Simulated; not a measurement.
Ga3PN2: results and run times by method

The system is a crystal of composition Ga3PN2. A run at the HSE06 level (6 atoms, 6×6×6 k mesh) took 3.0 min, on 4 threads of an Intel Xeon Platinum 8375C (Ice Lake).

Cell: 6 atoms, space group Imm2, edges of 5.906 Å, angles of 146.5°, 59.6° and 132.2°, 13.91 Å³ per atom. Single points with forces and stress, computed with an electronic-structure code. Settings: no spin polarisation.

Method  Basis        k mesh    Gap (eV)  Pressure (GPa)  Largest force (eV/Å)  Wall time  Hardware                                         Notes
PBE     PAW, 420 eV  6×6×6     0.15      4.4             0.067                 4.1 s      4 threads, Arm Neoverse V1
r²SCAN  PAW, 500 eV  10×10×10  0.50      0.0             0.003                 23 s       4 threads, Intel Xeon Platinum 8375C (Ice Lake)  also bands on a path and fields on a grid
HSE06   PAW, 420 eV  6×6×6     1.04      0.2             0.125                 3.0 min    4 threads, Intel Xeon Platinum 8375C (Ice Lake)  also bands on a path
PBE0    PAW, 420 eV  6×6×6     1.70      0.0             0.112                 3.1 min    4 threads, Intel Xeon Platinum 8375C (Ice Lake)  also bands on a path

No ratio to PBE is drawn for r²SCAN, HSE06 or PBE0, since the runs differ in hardware and settings. From PBE to HSE06 the gap goes from 0.15 to 1.04 eV.

Starting cell: 6 atoms, space group Imm2, edges of 5.969 Å, angles of 146.5°, 59.7° and 132.1°, 14.37 Å³ per atom. Relaxation of cell and atoms, run with an electronic-structure code. Further output: fields on a grid. Settings: plane waves to 500 eV with PAW; an 8×8×8 k mesh; no spin polarisation. r²SCAN took 55 s on 4 threads of an Intel Xeon Platinum 8375C (Ice Lake). Result: relaxed volume 13.91 Å³/atom, gap 0.50 eV.

The HSE06 run was launched with:
    dft run input.yaml --threads 4 --pin off --max-ram 6451MiB --backend cpu --events-out ev --progress --plain --runs-dir out

Each time is the wall time of a single run on a shared host, where other jobs can slow it. The program was a development build of December 2026, and later builds may differ in speed. Gaps are read on the k mesh, which can miss the band edges. The results hold for the settings shown, and need not be converged.
